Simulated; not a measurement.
Timings for BeSiH: PBE, CCSD(T) and more

BeSiH has 3 atoms, and is taken here with a charge of +1 and with spin multiplicity 3, which need not be its ground state. A run at the CCSD(T)/def2-QZVPP level (136 basis functions) needed 22 s, on 4 threads of an Arm Neoverse V1.

Neighbour distances: Be–Si 2.08 Å, Si–H 1.49 Å. Single points, run with an electronic-structure code. Settings: def2-QZVPP (136 functions); unrestricted.

Method   Energy (hartree)  Correlation energy (hartree)  Wall time  Hardware                    Notes
BLYP     −304.41212        –                             10 s       1 thread, Arm Neoverse V1
PBE      −304.23235        –                             9.5 s      1 thread, Arm Neoverse V1
B97M-V   −304.36034        –                             48 s       1 thread, Arm Neoverse V1
r²SCAN   −304.37512        –                             31 s       1 thread, Arm Neoverse V1
HF       −303.77328        –                             5.5 s      1 thread, Arm Neoverse V1
B3LYP    −304.43512        –                             15 s       1 thread, Arm Neoverse V1
PBE0     −304.26068        –                             13 s       1 thread, Arm Neoverse V1
ωB97M-V  −304.37448        –                             26 s       1 thread, Arm Neoverse V1
B2PLYP   −304.26537        –                             16 s       1 thread, Arm Neoverse V1   6 frozen orbitals
CCSD(T)  −303.90276        −0.13582                      22 s       4 threads, Arm Neoverse V1  6 frozen orbitals

No ratio to PBE is drawn for the higher levels, because of different hardware or searches for a lower state. Some correlated runs don't start from the lowest Hartree–Fock determinant.

The CCSD(T) run was launched with:
    dft run in.yaml --threads 4 --pin off --events-out ev --progress --plain --max-ram 9574MiB

Times are wall-clock times, each measured once on a shared host, where other jobs can slow it. The times of the program are those of a development build of December 2026. Unless noted, its times include a search for a lower state from other starts. The results hold for the settings shown, and need not be converged.
